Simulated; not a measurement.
# How long does PBE0 take for CH3BSeZn?

CH3BSeZn (SMILES [ZnH][CH2]B=[Se]) has 7 atoms, and is taken here as neutral and with spin multiplicity 3, which need not be its ground state. A run at the PBE0/def2-TZVPD level (209 basis functions) took 2.3 min, on 2 threads of an Intel Xeon at 2.5 GHz (Skylake/Cascade Lake). Every run below took under five minutes.

Neighbour distances include: B–Se 1.75 Å, Zn–C 1.97 Å, B–C 1.50 Å, Zn–H 1.54 Å. Single point, run with an electronic-structure code. Settings: def2-TZVPD (209 functions); unrestricted. PBE0 took 2.3 min on 2 threads of an Intel Xeon at 2.5 GHz (Skylake/Cascade Lake). Result: energy −4244.98411 hartree.

Another geometry was used too. Neighbour distances include: B–Se 1.72 Å, Zn–C 2.04 Å, B–C 1.51 Å, Zn–H 1.52 Å. Single point, computed with an electronic-structure code. Settings: def2-SVP (106 functions); unrestricted; no search from other starts. r²SCAN-D4 took 48 s on 2 threads of an Intel Xeon at 2.5 GHz (Skylake/Cascade Lake). Result: energy −4244.91119 hartree.

The PBE0/def2-TZVPD run was launched with `dft run input.yaml --threads 2 --pin off --max-ram 4350MiB --events-out events.jsonl --progress --plain --runs-dir runs`.

Each time is the wall time of a single run on a shared host, where other jobs can slow it. The times of the program are those of a development build of December 2026. Unless noted, its times include a search for a lower state from other starts. The results hold for the settings shown, and need not be converged.
